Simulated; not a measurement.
# C2H10InNO at 3 levels of theory: results, times and hardware

C2H10InNO (SMILES C[CH2][InH-]([NH3+])[OH]) has 15 atoms, and is taken here as neutral and with spin multiplicity 1. A run at the CCSD(T)/def2-SVP level (132 basis functions) took 53 s, on 2 threads of an Arm Neoverse V1. Every run below took under a minute.

Neighbour distances include: In–O 2.07 Å, In–N 2.36 Å, In–C 2.17 Å, C–C 1.52 Å. Single points, run with an electronic-structure code. Settings: core potential. Hardware for each run: 2 threads of an Arm Neoverse V1.

| Method | Basis | Energy (hartree) | Correlation energy (hartree) | Wall time | Notes |
| --- | --- | --- | --- | --- | --- |
| MP2 | def2-TZVPP (314 functions) | −401.32800 | −1.14389 | 14 s | 8 frozen orbitals |
| CCSD(T) | def2-SVP (132 functions) | −400.77859 | −0.85372 | 53 s | 8 frozen orbitals |

No cost ratio is given, since the runs differ in settings.

Another geometry was used too. Neighbour distances include: In–O 1.99 Å, In–N 2.39 Å, In–C 2.24 Å, C–C 1.52 Å. Single point, computed with an electronic-structure code. Settings: def2-SVP (132 functions); no search from other starts; core potential. r²SCAN-D4 took 3.6 s on 2 threads of an Arm Neoverse V1. Result: energy −402.13348 hartree, HOMO–LUMO gap 5.18 eV.

The CCSD(T)/def2-SVP run was launched with `dft run input.yaml --threads 2 --pin off --max-ram 6090MiB --events-out events.jsonl --progress --plain --runs-dir runs`.

Times are wall-clock times, each measured once on a shared host, where other jobs can slow it. The times of the program are those of a development build of December 2026. Unless noted, its times include a search for a lower state from other starts. The results hold for the settings shown, and need not be converged.
